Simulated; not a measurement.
# C14H8O2 at 8 levels of theory: results, times and hardware

C14H8O2 (SMILES c1ccc2c(c1)oc1c3ccccc3oc21) has 24 atoms, and is taken here as neutral and with spin multiplicity 1. A run at the RPA@PBE/def2-SVP level (264 basis functions) took 18 s, on 4 threads of an Arm Neoverse V1, building on an earlier run. Every run below took under a minute.

Neighbour distances: C–O 1.35 to 1.37 Å, C–C 1.37 to 1.43 Å, C–H 1.09 Å. Single points, computed with an electronic-structure code. Settings: no search from other starts. Hardware for each run: 4 threads of an Arm Neoverse V1.

| Method | Basis | Energy (hartree) | Correlation energy (hartree) | HOMO–LUMO gap (eV) | Wall time | Notes |
| --- | --- | --- | --- | --- | --- | --- |
| PBE-D4 | def2-SVP (264 functions) | −687.45876 | – | 3.17 | 5.5 s | started from an earlier run |
| r²SCAN-D4 | def2-TZVP (544 functions) | −688.62525 | – | 3.32 | 31 s | started from an earlier run; also forces |
| HF | 6-31G (160 functions) | −684.23035 | – | 9.76 | 3.0 s |  |
| B3LYP-D4 | 6-31G (160 functions) | −688.58706 | – | 4.60 | 5.5 s |  |
| PBE0-D4 | def2-SVP (264 functions) | −687.49264 | – | 4.75 | 11 s | started from an earlier run |
| B2GP-PLYP | 6-31G (160 functions) | −687.33069 | – | – | 11 s | 16 frozen orbitals |
| MP2 | def2-SVP (264 functions) | −686.14699 | −2.15077 | – | 18 s | 16 frozen orbitals; started from an earlier run |
| RPA@PBE | def2-SVP (264 functions) | −687.13759 | −3.25621 | – | 18 s | 16 frozen orbitals; started from an earlier run |

With matching settings and hardware, B2GP-PLYP/6-31G took about 1.9 times as long as B3LYP-D4/6-31G. No ratio to B3LYP-D4/6-31G is drawn for MP2/def2-SVP or RPA@PBE/def2-SVP, since the runs differ in settings.

The RPA@PBE/def2-SVP run was launched with `dft run in.yaml --threads 4 --pin off --events-out ev --progress --plain --max-ram 6963MiB`.

Times are wall-clock times, each measured once on a shared host, where other jobs can slow it. The program was a development build of December 2026, and later builds may differ in speed. Results belong to these settings; their convergence is not shown here.
